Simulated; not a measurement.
# The cost of calculations on Hf7AsO16

The system is a supercell of composition Hf7AsO16. A run at the HSE06 level (24 atoms, 1×1×1 shifted k mesh) finished in 41 s, on one NVIDIA H100 GPU and 2 threads of an AMD EPYC 7R13 (Zen 3), building on an earlier run.

Cell: 24 atoms, edges of 7.192, 7.352 and 7.330 Å, angles of 58.7°, 60.8° and 60.5°, 11.41 Å³ per atom. Single points with forces, computed with an electronic-structure code. Settings: a 1×1×1 shifted k mesh; spin-polarised; total moment held. Hardware for each run: one NVIDIA H100 GPU and 2 threads of an AMD EPYC 7R13 (Zen 3).

| Method | Basis | Gap (eV) | Largest force (eV/Å) | Net moment (μB) | Wall time | Notes |
| --- | --- | --- | --- | --- | --- | --- |
| PBE | PAW (an earlier set), 550 eV | 0.43 | 0.015 | 1.00 | 5.0 s |  |
| r²SCAN | PAW (an earlier set), 500 eV | 0.80 | 0.768 | 1.00 | 14 s |  |
| HSE06 | PAW (an earlier set), 420 eV | 1.61 | 0.994 | 1.00 | 41 s | started from an earlier run; also populations, field gradients and analysis of states |

No ratio to PBE is drawn for r²SCAN or HSE06, since the runs differ in settings. At one k point in this cell, the results of HSE06 may be off.

Times are wall-clock times, each measured once on a host shared with other jobs, which makes it rough. Other jobs may have used the GPU too. The program was a development build of December 2026, and later builds may differ in speed. With spin, its times can include a search for a lower state. Gaps lie between the cell's highest filled and lowest empty level on the k mesh. The 1×1×1 mesh is coarse, and a denser one would cost more. Results belong to these settings; their convergence is not shown here.
